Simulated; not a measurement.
What PBE and CCSD(T) cost for C2H8ClNOSi2

C2H8ClNOSi2 has 15 atoms, and is taken here with a charge of +1 and with spin multiplicity 2. A run at the CCSD(T)/def2-TZVPP level (362 basis functions) finished in 7.7 min, on one NVIDIA H100 GPU and 1 thread of an AMD EPYC 7R13 (Zen 3). Every run below took under ten minutes.

Neighbour distances include: Si–Cl 2.10 Å, Si–O 1.65 to 1.66 Å, Si–N 1.71 Å, Si–C 1.85 Å. The geometry need not be a minimum. Single points, computed with an electronic-structure code. Settings: unrestricted. Hardware for each run: one NVIDIA H100 GPU and 1 thread of an AMD EPYC 7R13 (Zen 3).

Method   Basis                       Energy (hartree)  Correlation energy (hartree)  Wall time  Notes
PBE      def2-TZVP (283 functions)   −1249.37927       –                             17 s
r²SCAN   def2-TZVP (283 functions)   −1249.92805       –                             19 s
B3LYP    def2-TZVP (283 functions)   −1250.17794       –                             11 s
PBE0     def2-TZVP (283 functions)   −1249.47049       –                             12 s
ωB97M-V  def2-TZVP (283 functions)   −1249.95367       –                             16 s
B2PLYP   def2-TZVP (283 functions)   −1249.56267       –                             11 s       19 frozen orbitals
MP2      def2-QZVPP (678 functions)  −1248.32495       −1.23176                      23 s       19 frozen orbitals
CCSD(T)  def2-TZVPP (362 functions)  −1248.31849       −1.26673                      7.7 min    19 frozen orbitals

No ratio to PBE/def2-TZVP is drawn for the higher levels, because of different settings or searches for a lower state.

The CCSD(T)/def2-TZVPP run was launched with:
    dft run in.yaml --threads 1 --pin off --events-out ev --progress --plain --max-ram 24576MiB --backend cuda --devices 0, --max-vram 18GiB

Times are wall-clock times, each measured once on a shared host, where other jobs can slow it. Other jobs may have used the GPU too. The program was a development build of December 2026, and later builds may differ in speed. Unless noted, its times include a search for a lower state from other starts. The results hold for the settings shown, and need not be converged.
